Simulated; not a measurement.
# ZnSi2H4 at 3 levels of theory: results, times and hardware

ZnSi2H4 (SMILES [SiH2]=[SiH][ZnH]) has 7 atoms, and is taken here as neutral and with spin multiplicity 1. A run at the CCSD(T)/def2-TZVP level (146 basis functions) took 22 s, on 1 thread of an AMD EPYC 9R45 (Zen 5).

Neighbour distances: Zn–Si 2.30 Å, Si–Si 2.17 Å, Zn–H 1.55 Å, Si–H 1.49 Å. Single points, computed with an electronic-structure code. Each one ran with 1 thread of an AMD EPYC 9R45 (Zen 5).

| Method | Basis | Energy (hartree) | Correlation energy (hartree) | HOMO–LUMO gap (eV) | Dipole (D) | Wall time | Notes |
| --- | --- | --- | --- | --- | --- | --- | --- |
| PBE0 | def2-TZVPD (173 functions) | −2360.24160 | – | 3.73 | 0.03 | 4.5 s | also forces |
| CCSD(T) | def2-TZVP (146 functions) | −2358.82868 | −0.89225 | – | – | 22 s | 15 frozen orbitals |

No cost ratio is given, since the runs differ in settings.

Another geometry was used too. Neighbour distances: Zn–Si 2.35 Å, Si–Si 2.23 Å, Zn–H 1.61 Å, Si–H 1.47 to 1.50 Å. Single point, run with an electronic-structure code. Settings: def2-SVP (87 functions); no search from other starts. r²SCAN-D4 took 1.0 s on 1 thread of an AMD EPYC 9R45 (Zen 5). Result: energy −2360.19134 hartree, HOMO–LUMO gap 2.54 eV.

The CCSD(T)/def2-TZVP run was launched with `dft run input.yaml --threads 1 --pin off --max-ram 2610MiB --events-out events.jsonl --progress --plain --runs-dir runs`.

Times are wall-clock times, each measured once on a host shared with other jobs, which makes it rough. The program was a development build of December 2026, and later builds may differ in speed. Unless noted, its times include a search for a lower state from other starts. The results hold for the settings shown, and need not be converged.
